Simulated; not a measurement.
# Timings for NaHO: PBE, HSE06 and more

The system is a crystal of composition NaHO. A run at the HSE06 level (6 atoms, 6×6×4 k mesh) needed 1.9 min, on 4 threads of an Arm Neoverse N1.

Cell: 6 atoms, space group Cm, edges of 5.442, 5.442 and 3.429 Å, angles of 95.8°, 95.8° and 35.4°, 9.74 Å³ per atom. Single points with forces, stress and bands on a path, run with an electronic-structure code. Settings: no spin polarisation. Each one ran with 4 threads of an Arm Neoverse N1.

| Method | Basis | k mesh | Gap (eV) | Pressure (GPa) | Largest force (eV/Å) | Wall time | Notes |
| --- | --- | --- | --- | --- | --- | --- | --- |
| PBE | PAW, 420 eV | 8×8×8 | 3.26 | 3.3 | 0.433 | 12 s | also fields on a grid |
| r²SCAN | PAW, 500 eV | 8×8×8 | 3.92 | 0.0 | 0.004 | 21 s |  |
| HSE06 | PAW, 420 eV | 6×6×4 | 4.99 | 0.6 | 0.217 | 1.9 min |  |
| PBE0 | PAW, 420 eV | 6×6×4 | 5.73 | 0.5 | 0.213 | 1.8 min |  |

No ratio to PBE is drawn for r²SCAN, HSE06 or PBE0, since the runs differ in settings.

Starting cell: 6 atoms, space group Cm, edges of 5.554, 5.554 and 3.502 Å, angles of 93.5°, 93.5° and 35.4°, 10.41 Å³ per atom. Relaxations of cell and atoms, run with an electronic-structure code. Further output: fields on a grid. Settings: an 8×8×6 k mesh; no spin polarisation. Hardware for each run: 4 threads of an Arm Neoverse N1.

| Method | Basis | Relaxed volume (Å³/atom) | Gap (eV) | Wall time |
| --- | --- | --- | --- | --- |
| PBEsol | PAW, 420 eV | 9.72 | 3.12 | 93 s |
| r²SCAN | PAW, 500 eV | 9.74 | 3.92 | 2.4 min |

No cost ratio is given, since the runs differ in settings.

The HSE06 run was launched with `dft run input.yaml --threads 4 --pin off --max-ram 5529MiB --backend cpu --events-out ev --progress --plain --runs-dir out`.

Each time is the wall time of a single run on a shared host, where other jobs can slow it. The program was a development build of December 2026, and later builds may differ in speed. Gaps are read on the k mesh, which can miss the band edges. The results hold for the settings shown, and need not be converged.
